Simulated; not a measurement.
# The cost of calculations on SiH

SiH has 2 atoms, and is taken here with a charge of +1 and with spin multiplicity 5, which need not be its ground state. A run at the full CI/cc-pVTZ level (48 basis functions) finished in 2.4 s, on 1 thread of an Arm Neoverse V1. Every run below took under ten seconds.

Neighbour distances: Si–H 1.50 Å. Single points, computed with an electronic-structure code.

| Method | Basis | Energy (hartree) | Correlation energy (hartree) | Wall time | Hardware | Notes |
| --- | --- | --- | --- | --- | --- | --- |
| LDA | cc-pVTZ (48 functions) | −288.19130 | – | 0.27 s | 1 thread, Arm Neoverse V1 | unrestricted |
| PBE | cc-pVTZ (48 functions) | −289.22564 | – | 0.57 s | 1 thread, Arm Neoverse V1 | unrestricted |
| r²SCAN | cc-pVTZ (48 functions) | −289.36583 | – | 1.3 s | 1 thread, Arm Neoverse V1 | unrestricted |
| HF | cc-pVTZ (48 functions) | −288.91461 | – | 0.15 s | 1 thread, Arm Neoverse V1 | unrestricted |
| B3LYP | cc-pVTZ (48 functions) | −289.38496 | – | 0.60 s | 1 thread, Arm Neoverse V1 | unrestricted |
| PBE0 | cc-pVTZ (48 functions) | −289.25901 | – | 0.60 s | 1 thread, Arm Neoverse V1 | unrestricted |
| ωB97M-V | cc-pVTZ (48 functions) | −289.34085 | – | 1.7 s | 1 thread, Arm Neoverse V1 | unrestricted |
| B2PLYP | cc-pVTZ (48 functions) | −289.25261 | – | 0.69 s | 1 thread, Arm Neoverse V1 | 5 frozen orbitals; unrestricted |
| RPA@PBE | cc-pVTZ (48 functions) | −288.99845 | −0.09060 | 0.60 s | 1 thread, Arm Neoverse V1 | 5 frozen orbitals; unrestricted |
| CCSD | cc-pVTZ (48 functions) | −288.93955 | −0.02493 | 0.39 s | 1 thread, Arm Neoverse V1 | 5 frozen orbitals; unrestricted |
| CCSD(T) | cc-pVTZ (48 functions) | −288.93988 | −0.02526 | 0.45 s | 1 thread, Arm Neoverse V1 | 5 frozen orbitals; unrestricted |
| CCSD(T) | def2-QZVPP (100 functions) | −288.94615 | −0.02662 | 5.5 s | 1 × NVIDIA H100 + 2 threads, AMD EPYC 7R13 (Zen 3) | 5 frozen orbitals; unrestricted |
| CCSDT(Q) | cc-pVTZ (48 functions) | −288.94000 | −0.02539 | 4.4 s | 1 thread, Arm Neoverse V1 | 5 frozen orbitals; unrestricted |
| full CI | cc-pVTZ (48 functions) | −288.93986 | – | 2.4 s | 1 thread, Arm Neoverse V1 | 5 frozen orbitals; restricted open-shell |

No ratio to PBE/cc-pVTZ is drawn for the higher levels, because of different hardware or settings or searches for a lower state. CCSDT(Q)/cc-pVTZ lies 0.12 millihartree below CCSD(T)/cc-pVTZ.

The full CI/cc-pVTZ run was launched with `dft run in.yaml --threads 1 --pin off --events-out ev --progress --plain --max-ram 2393MiB`.

Times are wall-clock times, each measured once on a host shared with other jobs, which makes it rough. Other jobs may have used the GPU too. The times of the program are those of a development build of December 2026. Unless noted, its times include a search for a lower state from other starts. Results belong to these settings; their convergence is not shown here.
